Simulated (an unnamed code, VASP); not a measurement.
# Si40H24O8: results and run times by method

The system is a slab of composition Si40H24O8. A run at the HSE06-D3(BJ) level (72 atoms, 1×1×1 k mesh) finished in 28 s in the unnamed code, on one NVIDIA H100 GPU and 4 threads of an AMD EPYC 7R13 (Zen 3).

Cell: 72 atoms, edges of 10.862, 10.862 and 24.070 Å, angles of 90°. Single points, computed with the unnamed code. Settings: a 1×1×1 k mesh; no spin polarisation. Hardware for each run: one NVIDIA H100 GPU and 4 threads of an AMD EPYC 7R13 (Zen 3).

| Method | Basis | Gap (eV) | Largest force (eV/Å) | Wall time | Notes |
| --- | --- | --- | --- | --- | --- |
| PBE | PAW, 420 eV | 1.33 | 0.285 | 11 s | also forces |
| PBEsol | PAW, 420 eV | 1.22 | 0.281 | 12 s | also forces |
| r²SCAN | PAW, 500 eV | 1.58 | 0.482 | 12 s | also forces |
| HSE06-D3(BJ) | PAW, 420 eV | 2.08 | – | 28 s |  |

No ratio to PBE is drawn for r²SCAN or HSE06-D3(BJ), since the runs differ in settings. From PBE to HSE06-D3(BJ) the gap goes from 1.33 to 2.08 eV.

The cell is the same as above. Single points with forces and stress, computed with VASP 6.6.1. Settings: a 1×1×1 k mesh; no spin polarisation.

| Method | Basis | Gap (eV) | Largest force (eV/Å) | Hardware | Notes |
| --- | --- | --- | --- | --- | --- |
| PBE-D4 | PAW (H, O, Si), 520 eV | 1.33 | 0.285 | 1 MPI rank, Intel Xeon Platinum 8259CL (Cascade Lake) |  |
| r²SCAN | PAW (H, O, Si), 580 eV | 1.59 | 0.504 | 1 MPI rank, Intel Xeon | also fields on a grid |
| HSE06-D3(BJ) | PAW (H, O, Si), 520 eV | 2.09 | 0.556 | 1 × NVIDIA H100 + 4 MPI ranks, AMD EPYC 7R13 (Zen 3) | PRECFOCK = Fast |

From PBE-D4 to HSE06-D3(BJ) the gap goes from 1.33 to 2.09 eV.

Each step of the HSE06-D3(BJ) (VASP) run was launched with `mpirun -np 4 vasp_gam > vasp.out`.

Times are wall-clock times, each measured once on a shared host, where other jobs can slow it. Other jobs may have used the GPU too. The times of the unnamed code are those of a development build of December 2026. Gaps lie between the cell's highest filled and lowest empty level on the k mesh. Results belong to these settings; their convergence is not shown here.
